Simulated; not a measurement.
# LiAlSiH4O at 6 levels of theory: results, times and hardware

LiAlSiH4O has 8 atoms, and is taken here as neutral and with spin multiplicity 1. A run at the CCSD(T)/def2-TZVPP level (190 basis functions) finished in 37 s, on 2 threads of an Arm Neoverse V1. Every run below took under a minute.

Neighbour distances include: Al–Si 2.57 Å, Si–O 1.76 Å, Al–O 1.77 Å, Li–Si 2.40 Å. Single points, run with an electronic-structure code. Settings: def2-TZVPP (190 functions). Each one ran with 2 threads of an Arm Neoverse V1.
- PBE-D4: 2.5 s; energy −616.80598 hartree
- r²SCAN-D4: 5.5 s; energy −617.10511 hartree
- B3LYP-D4: 2.9 s; energy −617.26627 hartree
- PBE0-D4: 2.8 s; energy −616.86220 hartree, HOMO–LUMO gap 4.51 eV
- ωB97M-V: 11 s; energy −617.12614 hartree
- CCSD(T) (11 frozen orbitals): 37 s; energy −616.17042 hartree, correlation energy −0.55181 hartree

With matching settings and hardware, r²SCAN-D4 took about 2.2 times as long as PBE-D4, ωB97M-V about 4.4 times and CCSD(T) about 15 times.

The CCSD(T) run was launched with `dft run in.yaml --threads 2 --pin off --events-out ev --progress --plain --max-ram 4352MiB`.

Each time is the wall time of a single run on a host shared with other jobs, which makes it rough. The program was a development build of December 2026, and later builds may differ in speed. Unless noted, its times include a search for a lower state from other starts. Results belong to these settings; their convergence is not shown here.
